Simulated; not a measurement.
# How long does CCSD(T) take for AlBH3S?

AlBH3S has 6 atoms, and is taken here as neutral and with spin multiplicity 2. A run at the CCSD(T)/def2-TZVPP level (157 basis functions) needed 55 s, on 2 threads of an Arm Neoverse V2.

Neighbour distances: Al–S 2.01 Å, Al–B 2.04 Å, B–H 1.18 Å, H–H 0.75 Å. No bond of normal length joins AlBHS and H2, which come within 3.21 Å. Single points, run with an electronic-structure code. Settings: def2-TZVPP (157 functions); unrestricted. Hardware for each run: 2 threads of an Arm Neoverse V2.
- PBE-D4: 12 s; energy −666.84101 hartree
- r²SCAN-D4: 28 s; energy −667.12128 hartree
- B3LYP-D4: 11 s; energy −667.24910 hartree
- PBE0-D4: 11 s; energy −666.89968 hartree
- ωB97M-V: 34 s; energy −667.12689 hartree
- CCSD(T) (11 frozen orbitals): 55 s; energy −666.20776 hartree, correlation energy −0.39204 hartree

No ratio to PBE-D4 is drawn for the higher levels, because of different settings or searches for a lower state.

The CCSD(T) run was launched with `dft run in.yaml --threads 2 --pin off --events-out ev --progress --plain --max-ram 4352MiB`.

Each time is the wall time of a single run on a host shared with other jobs, which makes it rough. The times of the program are those of a development build of December 2026. Unless noted, its times include a search for a lower state from other starts. Results belong to these settings; their convergence is not shown here.
